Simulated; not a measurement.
# Ge19AsH36: results and run times by method

Ge19AsH36 has 56 atoms, and is taken here as neutral and with spin multiplicity 2. A run at the PBE0-D4/def2-TZVP level (1176 basis functions) took 23 s, on one NVIDIA H100 GPU and 11 threads of an AMD EPYC 7R13 (Zen 3). Every run below took under a minute.

Neighbour distances: Ge–As 2.47 Å, Ge–Ge 2.43 to 2.51 Å, As–H 1.54 Å, Ge–H 1.55 to 1.61 Å. Single points, run with an electronic-structure code. Settings: def2-TZVP (1176 functions); unrestricted; no search from other starts; density fitting. Each run used one NVIDIA H100 GPU and 11 threads of an AMD EPYC 7R13 (Zen 3).
- PBE-D4 (started from an earlier run): 10 s; energy −41714.52291 hartree
- r²SCAN-D4 (started from an earlier run): 13 s; energy −41720.67124 hartree
- PBE0-D4: 23 s; energy −41715.64762 hartree

No ratio to PBE-D4 is drawn for r²SCAN-D4 or PBE0-D4, because of different settings or a start from an earlier run.

The PBE0-D4 run was launched with `dft run in.yaml --threads 11 --pin off --events-out ev --progress --plain --max-ram 174080MiB --backend cuda --devices 0, --max-vram 75GiB`.

Times are wall-clock times, each measured once on a shared host, where other jobs can slow it. The times of the program are those of a development build of December 2026. The results hold for the settings shown, and need not be converged.
